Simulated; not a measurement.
# What PBE and CCSD(T) cost for CH5AlFNO

CH5AlFNO (SMILES [NH2][Al]([F])[CH2]O) has 10 atoms, and is taken here as neutral and with spin multiplicity 1. A run at the CCSD(T)/def2-TZVPP level (236 basis functions) took 39 s, on 4 threads of an AMD EPYC 9R45 (Zen 5). Every run below took under a minute.

Neighbour distances include: Al–F 1.65 Å, Al–N 1.76 Å, Al–C 1.97 Å, C–O 1.43 Å. Single points, run with an electronic-structure code. Hardware for each run: 4 threads of an AMD EPYC 9R45 (Zen 5).

| Method | Basis | Energy (hartree) | Correlation energy (hartree) | HOMO–LUMO gap (eV) | Dipole (D) | Wall time | Notes |
| --- | --- | --- | --- | --- | --- | --- | --- |
| BLYP-D4 | def2-TZVPP (236 functions) | −513.56112 | – | 4.61 | – | 0.80 s |  |
| PBE | def2-TZVPP (236 functions) | −513.16563 | – | – | – | 0.75 s |  |
| B97M-V | def2-TZVPP (236 functions) | −513.47024 | – | 5.19 | – | 2.6 s |  |
| r²SCAN-D4 | def2-TZVPP (236 functions) | −513.44195 | – | 5.45 | 1.68 | 1.6 s | also forces |
| HSE06-D4 | def2-TZVPP (236 functions) | −513.18162 | – | 6.20 | – | 1.2 s |  |
| PBE0-D4 | def2-TZVPP (236 functions) | −513.20060 | – | 6.98 | – | 1.1 s |  |
| r²SCANh-D4 | def2-TZVPP (236 functions) | −513.42493 | – | 6.26 | – | 1.7 s |  |
| B2PLYP | def2-TZVPP (236 functions) | −513.30661 | – | – | – | 1.9 s | 9 frozen orbitals |
| MP2 | def2-QZVPP (448 functions) | −512.73749 | −1.03349 | – | – | 7.0 s | 9 frozen orbitals |
| RPA@PBE | def2-TZVPP (236 functions) | −513.12382 | −1.49715 | – | – | 2.4 s | 9 frozen orbitals |
| CCSD(T) | def2-TZVPP (236 functions) | −512.69699 | −1.01373 | – | – | 39 s | 9 frozen orbitals |

With matching settings and hardware, B2PLYP/def2-TZVPP took about 0.75 times as long as B97M-V/def2-TZVPP, RPA@PBE/def2-TZVPP about as long and CCSD(T)/def2-TZVPP about 15 times. A ratio under one can come from fewer iterations or a quieter host. No ratio to B97M-V/def2-TZVPP is drawn for MP2/def2-QZVPP, since the runs differ in settings.

The CCSD(T)/def2-TZVPP run was launched with `dft run in.yaml --threads 4 --pin off --events-out ev --progress --plain --max-ram 10444MiB`.

Times are wall-clock times, each measured once on a shared host, where other jobs can slow it. The times of the program are those of a development build of December 2026. Unless noted, its times include a search for a lower state from other starts. The results hold for the settings shown, and need not be converged.
